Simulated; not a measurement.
What PBE and CCSD(T) cost for C2H6BN

C2H6BN has 10 atoms, and is taken here as neutral and with spin multiplicity 1. A run at the CCSD(T)/def2-TZVPP level (208 basis functions) finished in 81 s, on 2 threads of an Arm Neoverse V1.

Neighbour distances include: C–N 1.45 Å, C–C 1.47 Å, B–C 1.38 to 1.65 Å, N–H 1.02 to 1.03 Å. Single points, computed with an electronic-structure code. Settings: def2-TZVPP (208 functions). Hardware for each run: 2 threads of an Arm Neoverse V1.

Method     Energy (hartree)  Correlation energy (hartree)  HOMO–LUMO gap (eV)  Wall time  Notes
PBE-D4     −159.14169        –                             –                   2.5 s
r²SCAN-D4  −159.25198        –                             –                   4.6 s
B3LYP-D4   −159.36931        –                             –                   3.0 s
PBE0-D4    −159.15889        –                             4.38                2.9 s
ωB97M-V    −159.27022        –                             –                   9.5 s
CCSD(T)    −158.99373        −0.72277                      –                   81 s       4 frozen orbitals

With matching settings and hardware, r²SCAN-D4 took about 1.9 times as long as PBE-D4, ωB97M-V about 3.9 times and CCSD(T) about 33 times.

The CCSD(T) run was launched with:
    dft run in.yaml --threads 2 --pin off --events-out ev --progress --plain --max-ram 4352MiB

Each time is the wall time of a single run on a shared host, where other jobs can slow it. The program was a development build of December 2026, and later builds may differ in speed. Unless noted, its times include a search for a lower state from other starts. The results hold for the settings shown, and need not be converged.
